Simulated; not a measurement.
# Mg2Al46N48 at 2 levels of theory: results, times and hardware

The system is a supercell of composition Mg2Al46N48. A run at the HSE06 level (96 atoms, 1×1×1 shifted k mesh) finished in 34 s, on one NVIDIA GB300 GPU and 8 threads of an Arm Neoverse V2. Every run below took under a minute.

Cell: 96 atoms, edges of 9.341, 10.787 and 9.967 Å, angles of 90°, 10.46 Å³ per atom. Single points with forces, populations and analysis of states, run with an electronic-structure code. Settings: a 1×1×1 shifted k mesh; no spin polarisation; symmetry off. Each one ran with one NVIDIA GB300 GPU and 8 threads of an Arm Neoverse V2.
- r²SCAN (plane waves to 500 eV with PAW): 5.7 s; gap 0.04 eV, largest force 0.049 eV/Å
- HSE06 (plane waves to 420 eV with PAW): 34 s; gap 0.27 eV, largest force 0.257 eV/Å

No ratio is drawn from the two times, since the runs differ in settings. At one k point in this cell, the results of HSE06 may be off.

The HSE06 run was launched with `dft run in.yaml --threads 8 --pin off --max-ram 118750MiB --runs-dir r --events-out ev --progress --plain --backend cuda --devices 0,`.

Times are wall-clock times, each measured once on a host shared with other jobs, which makes it rough. Other jobs may have used the GPU too. The times of the program are those of a development build of December 2026. Gaps lie between the cell's highest filled and lowest empty level on the k mesh. Results belong to these settings; their convergence is not shown here.
